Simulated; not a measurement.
# How long does HSE06 take for Ga47N47?

The system is a supercell of composition Ga47N47 with a charge of −1 per cell. A run at the HSE06 level (94 atoms, 1×1×1 shifted k mesh) took 80 s, on one NVIDIA GB200 GPU and 8 threads of an Arm Neoverse V2. Every run below took under five minutes.

Cell: 94 atoms, edges of 9.548, 11.025 and 10.371 Å, angles of 90°, 11.61 Å³ per atom. Single points with forces, populations and analysis of states, run with an electronic-structure code. Settings: a 1×1×1 shifted k mesh; spin-polarised; symmetry off. Hardware for each run: one NVIDIA GB200 GPU and 8 threads of an Arm Neoverse V2.

| Method | Basis | Gap (eV) | Largest force (eV/Å) | Net moment (μB) | Wall time |
| --- | --- | --- | --- | --- | --- |
| r²SCAN | PAW, 500 eV | 0.25 | 0.143 | 1.00 | 7.1 s |
| HSE06 | PAW, 420 eV | 0.73 | 0.555 | 1.00 | 80 s |

No cost ratio is given, since the runs differ in settings. At one k point in this cell, the results of HSE06 may be off.

The HSE06 run was launched with `dft run in.yaml --threads 8 --pin off --max-ram 118750MiB --runs-dir r --events-out ev --progress --plain --backend cuda --devices 0, --max-vram 170GiB`.

Each time is the wall time of a single run on a shared host, where other jobs can slow it. Other jobs may have used the GPU too. The times of the program are those of a development build of December 2026. With spin, its times can include a search for a lower state. Gaps lie between the cell's highest filled and lowest empty level on the k mesh. Results belong to these settings; their convergence is not shown here.
